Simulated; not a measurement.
C6H14O2 at 11 levels of theory: results, times and hardware

C6H14O2 (SMILES C1CCOC1.CCO) has 22 atoms, and is taken here as neutral and with spin multiplicity 1. A run at the CCSD(T)/def2-TZVPPD level (540 basis functions) finished in 51 s, on one NVIDIA H100 GPU and 5 threads of an AMD EPYC 7R13 (Zen 3). Every run below took under a minute.

Neighbour distances: C–O 1.41 to 1.42 Å, C–C 1.51 to 1.52 Å, O–H 0.96 Å, C–H 1.09 to 1.10 Å. No bond of normal length joins C2H6O and C4H8O, which come within 2.57 Å. Single points, computed with an electronic-structure code.

Method     Basis                        Energy (hartree)  Correlation energy (hartree)  HOMO–LUMO gap (eV)  Wall time  Hardware                                            Notes
BLYP-D4    def2-TZVPPD (540 functions)  −387.51152        –                             –                   12 s       1 × NVIDIA H100 + 5 threads, AMD EPYC 7R13 (Zen 3)
PBE-D4     def2-TZVPPD (540 functions)  −387.16802        –                             –                   17 s       1 × NVIDIA H100 + 5 threads, AMD EPYC 7R13 (Zen 3)
B97M-V     def2-TZVPPD (540 functions)  −387.60766        –                             –                   18 s       1 × NVIDIA H100 + 5 threads, AMD EPYC 7R13 (Zen 3)
r²SCAN-D4  def2-TZVPPD (540 functions)  −387.42616        –                             –                   18 s       1 × NVIDIA H100 + 5 threads, AMD EPYC 7R13 (Zen 3)
HF         STO-3G (54 functions)        −380.27698        –                             –                   1.2 s      5 threads, AMD EPYC 7R13 (Zen 3)
HSE06-D4   def2-TZVPPD (540 functions)  −387.18635        –                             –                   12 s       1 × NVIDIA H100 + 5 threads, AMD EPYC 7R13 (Zen 3)
PBE0-D4    def2-TZVPPD (540 functions)  −387.20899        –                             6.86                16 s       1 × NVIDIA H100 + 5 threads, AMD EPYC 7R13 (Zen 3)
ωB97M-V    def2-TZVPPD (540 functions)  −387.46692        –                             –                   19 s       1 × NVIDIA H100 + 5 threads, AMD EPYC 7R13 (Zen 3)
B2PLYP     def2-TZVPPD (540 functions)  −387.32264        –                             –                   16 s       1 × NVIDIA H100 + 5 threads, AMD EPYC 7R13 (Zen 3)  8 frozen orbitals
MP2        def2-QZVPPD (972 functions)  −386.86213        −1.62803                      –                   15 s       1 × NVIDIA H100 + 5 threads, AMD EPYC 7R13 (Zen 3)  8 frozen orbitals
CCSD(T)    def2-TZVPPD (540 functions)  −386.87799        −1.66073                      –                   51 s       1 × NVIDIA H100 + 5 threads, AMD EPYC 7R13 (Zen 3)  8 frozen orbitals

No ratio to PBE-D4/def2-TZVPPD is drawn for the higher levels, because of different settings or a GPU on a shared host. A busy host probably lengthened several of these runs.

The CCSD(T)/def2-TZVPPD run was launched with:
    dft run in.yaml --threads 5 --pin off --events-out ev --progress --plain --max-ram 66560MiB --backend cuda --devices 0, --max-vram 37GiB

Times are wall-clock times, each measured once on a host shared with other jobs, which makes it rough. Other jobs may have used the GPU too. The program was a development build of December 2026, and later builds may differ in speed. Unless noted, its times include a search for a lower state from other starts. The results hold for the settings shown, and need not be converged.
